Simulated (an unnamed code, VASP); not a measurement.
# Ga5AlP6 at 3 levels of theory: results, times and hardware

The system is an interface cell of composition Ga5AlP6. A run at the HSE06 level (12 atoms, 4×4×1 k mesh) finished in the unnamed code, on 7 threads of an Arm Neoverse V2.

Cell: 12 atoms, edges of 3.846, 3.846 and 16.337 Å, angles of 90°. Single points with forces, stress and fields on a grid, run with VASP 6.6.1. Settings: no spin polarisation. Hardware for each run: 1 MPI rank on an Intel Xeon (Emerald Rapids).
- PBEsol (plane waves to 400 eV with PAW (Al, Ga_d, P); 6×6×1 mesh): 3.0 min; gap 1.46 eV, largest force 0.018 eV/Å
- r²SCAN (plane waves to 440 eV with PAW (Al, Ga_d, P); 4×4×1 mesh): 9.1 min; gap 1.86 eV, largest force 0.075 eV/Å

No cost ratio is given, since the runs differ in settings. The time of r²SCAN includes a first step with PBE, which took 1.7 min.

Another structure of this composition: 12 atoms, edges of 3.846, 3.846 and 18.860 Å, angles of 90°, 90° and 120°. Single point with forces, populations and analysis of states, run with the unnamed code. Settings: plane waves to 420 eV with PAW; a 4×4×1 k mesh; no spin polarisation. HSE06 result: gap 2.23 eV, largest force 0.088 eV/Å.

The HSE06 run was launched with `dft run in.yaml --threads 7 --pin off --max-ram 13300MiB --runs-dir r --events-out ev --progress --plain`.

Each time is the wall time of a single run on a host shared with other jobs, which makes it rough. Gaps lie between the cell's highest filled and lowest empty level on the k mesh. Results belong to these settings; their convergence is not shown here.
